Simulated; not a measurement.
# Be5S5 at 7 levels of theory: results, times and hardware

Be5S5 has 10 atoms, and is taken here with a charge of −1 and with spin multiplicity 2. A run at the RPA@PBE/def2-SVPD level (195 basis functions) finished in 15 s, on 4 threads of an Arm Neoverse V1, building on an earlier run.

Neighbour distances: Be–S 1.79 to 2.12 Å, Be–Be 2.28 to 2.40 Å. Single points, run with an electronic-structure code. Settings: unrestricted; no search from other starts; started from an earlier run. Each run used 4 threads of an Arm Neoverse V1.

| Method | Basis | Energy (hartree) | Correlation energy (hartree) | Wall time | Notes |
| --- | --- | --- | --- | --- | --- |
| PBE-D4 | def2-TZVPD (340 functions) | −2064.28742 | – | 18 s | also forces |
| revPBE-D4 | def2-TZVPD (340 functions) | −2064.93577 | – | 17 s |  |
| r²SCAN-D4 | def2-TZVPD (340 functions) | −2065.10004 | – | 36 s |  |
| HF | def2-TZVPD (340 functions) | −2061.34921 | – | 22 s |  |
| PBE0-D4 | def2-TZVPD (340 functions) | −2064.46963 | – | 30 s |  |
| MP2 | def2-SVPD (195 functions) | −2061.47183 | −0.87022 | 10 s | 25 frozen orbitals |
| RPA@PBE | def2-SVPD (195 functions) | −2061.93202 | −1.39568 | 15 s | 25 frozen orbitals |

No ratio to PBE-D4/def2-TZVPD is drawn for the higher levels, since the runs differ in settings.

The RPA@PBE/def2-SVPD run was launched with `dft run in.yaml --threads 4 --pin off --events-out ev --progress --plain --max-ram 4787MiB`.

Times are wall-clock times, each measured once on a shared host, where other jobs can slow it. The times of the program are those of a development build of December 2026. The results hold for the settings shown, and need not be converged.
